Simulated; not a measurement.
# What PBE0 and CCSD(T) cost for BGeH3

BGeH3 has 5 atoms, and is taken here as neutral and with spin multiplicity 1. A run at the CCSD(T)/def2-TZVPP level (121 basis functions) needed 9.0 s, on 1 thread of an Intel Xeon Platinum 8375C (Ice Lake). Every run below took under ten seconds.

Neighbour distances: B–Ge 1.91 Å, Ge–H 1.88 Å, B–H 1.20 to 1.31 Å. Single points, run with an electronic-structure code. Each run used 1 thread of an Intel Xeon Platinum 8375C (Ice Lake).

| Method | Basis | Energy (hartree) | Correlation energy (hartree) | HOMO–LUMO gap (eV) | Dipole (D) | Wall time | Notes |
| --- | --- | --- | --- | --- | --- | --- | --- |
| PBE0 | def2-TZVPD (118 functions) | −2103.30081 | – | 4.57 | 1.04 | 2.4 s | also forces |
| CCSD(T) | def2-TZVPP (121 functions) | −2102.12716 | −0.39664 | – | – | 9.0 s | 10 frozen orbitals |

No ratio is drawn from the two times, since the runs differ in settings.

The CCSD(T)/def2-TZVPP run was launched with `dft run input.yaml --threads 1 --pin off --max-ram 2610MiB --events-out events.jsonl --progress --plain --runs-dir runs`.

Each time is the wall time of a single run on a host shared with other jobs, which makes it rough. The times of the program are those of a development build of December 2026. Unless noted, its times include a search for a lower state from other starts. The results hold for the settings shown, and need not be converged.
